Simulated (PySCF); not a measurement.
# CH3Cl5Si2: results and run times by method

CH3Cl5Si2 (SMILES C[Si](Cl)(Cl)[Si](Cl)(Cl)Cl) has 11 atoms, and is taken here as neutral and with spin multiplicity 1. An NMR calculation at the PBE0/pcSseg-2 level (379 basis functions) took 74 s in PySCF, on 1 thread of an Intel Xeon 6975P-C (Granite Rapids). Every run below took under five minutes.

Neighbour distances: Si–Cl 2.03 to 2.05 Å, Si–Si 2.33 Å, Si–C 1.85 Å, C–H 1.09 Å. NMR calculations, computed with PySCF 2.14.0 (with in-house routines). Settings: pcSseg-2 (379 functions); density fitting. Hardware for each run: 1 thread of an Intel Xeon 6975P-C (Granite Rapids).

| Method | Mean C shielding (ppm) | Mean H shielding (ppm) | HOMO–LUMO gap (eV) | Wall time | Notes |
| --- | --- | --- | --- | --- | --- |
| KT3 | 176.2 | 30.84 | 5.61 | 71 s |  |
| B97-2 | 179.4 | 30.86 | 7.34 | 81 s |  |
| PBE0 | 179.9 | 30.75 | 7.55 | 74 s | also field gradients |
| ωB97X-D | 180.6 | 30.89 | 11.10 | 1.7 min |  |

With matching settings and hardware, ωB97X-D took about 1.5 times as long as KT3. No ratio to KT3 is drawn for B97-2 or PBE0, because of different settings or possibly different loads on the hosts.

Each time is the wall time of a single run on a shared host, where other jobs can slow it. The results hold for the settings shown, and need not be converged.
